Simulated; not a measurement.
# CH7ClN2Si: results and run times by method

CH7ClN2Si (SMILES N[SiH](N)CCl) has 12 atoms, and is taken here as neutral and with spin multiplicity 1. A run at the CCSD(T)/def2-TZVPP level (275 basis functions) needed 1.8 min, on 4 threads of an Intel Xeon Platinum 8375C (Ice Lake). Every run below took under five minutes.

Neighbour distances include: C–Cl 1.79 Å, Si–N 1.71 Å, Si–C 1.89 Å, Si–H 1.49 Å. Single points, run with an electronic-structure code. Each run used 4 threads of an Intel Xeon Platinum 8375C (Ice Lake).

| Method | Basis | Energy (hartree) | Correlation energy (hartree) | HOMO–LUMO gap (eV) | Dipole (D) | Wall time | Notes |
| --- | --- | --- | --- | --- | --- | --- | --- |
| LDA | def2-TZVPP (275 functions) | −897.73872 | – | 5.20 | – | 1.2 s |  |
| revPBE-D4 | def2-TZVPP (275 functions) | −901.51047 | – | 5.31 | – | 1.9 s |  |
| B97M-V | def2-TZVPP (275 functions) | −901.46736 | – | 5.96 | – | 6.0 s |  |
| r²SCAN-D4 | def2-TZVPP (275 functions) | −901.53880 | – | 5.89 | 1.14 | 3.8 s | also forces |
| HSE06-D4 | def2-TZVPP (275 functions) | −901.21354 | – | 6.93 | – | 3.0 s |  |
| PBE0-D4 | def2-TZVPP (275 functions) | −901.23674 | – | 7.72 | – | 2.8 s |  |
| r²SCANh-D4 | def2-TZVPP (275 functions) | −901.52923 | – | 6.80 | – | 4.4 s |  |
| PBE-QIDH | def2-TZVPP (275 functions) | −901.04342 | – | – | – | 5.5 s | 13 frozen orbitals |
| MP2 | def2-QZVPP (521 functions) | −900.45779 | −0.98792 | – | – | 19 s | 13 frozen orbitals |
| RPA@PBE | def2-TZVPP (275 functions) | −900.89194 | −1.50857 | – | – | 4.8 s | 13 frozen orbitals |
| CCSD(T) | def2-TZVPP (275 functions) | −900.44579 | −1.00568 | – | – | 1.8 min | 13 frozen orbitals |

With matching settings and hardware, PBE-QIDH/def2-TZVPP took about 4.4 times as long as LDA/def2-TZVPP, RPA@PBE/def2-TZVPP about 3.8 times and CCSD(T)/def2-TZVPP about 88 times. No ratio to LDA/def2-TZVPP is drawn for r²SCAN-D4/def2-TZVPP or MP2/def2-QZVPP, since the runs differ in settings.

The CCSD(T)/def2-TZVPP run was launched with `dft run in.yaml --threads 4 --pin off --events-out ev --progress --plain --max-ram 10444MiB`.

Times are wall-clock times, each measured once on a host shared with other jobs, which makes it rough. The times of the program are those of a development build of December 2026. Unless noted, its times include a search for a lower state from other starts. Results belong to these settings; their convergence is not shown here.
